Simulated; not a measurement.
BGeH5O at 2 levels of theory: results, times and hardware

BGeH5O has 8 atoms, and is taken here with a charge of +1 and with spin multiplicity 2. A run at the r²SCANh/aug-cc-pVDZ level (127 basis functions) took 6.0 s, on 2 threads of an Intel Xeon Platinum 8581C (Emerald Rapids).

Neighbour distances include: B–Ge 2.07 Å, B–O 1.35 Å, Ge–H 1.54 Å, O–H 0.96 Å. Single points, computed with an electronic-structure code. Settings: unrestricted. Hardware for each run: 2 threads of an Intel Xeon Platinum 8581C (Emerald Rapids).

Method     Basis                        Energy (hartree)  Wall time  Notes
PBEsol-D4  aug-cc-pVTZ (266 functions)  −2177.47077       16 s       also forces
r²SCANh    aug-cc-pVDZ (127 functions)  −2179.63780       6.0 s

No ratio is drawn from the two times, since the runs differ in settings.

The r²SCANh/aug-cc-pVDZ run was launched with:
    dft run in.yaml --threads 2 --pin off --events-out ev --progress --plain --max-ram 4352MiB

Each time is the wall time of a single run on a host shared with other jobs, which makes it rough. The program was a development build of December 2026, and later builds may differ in speed. Unless noted, its times include a search for a lower state from other starts. The results hold for the settings shown, and need not be converged.
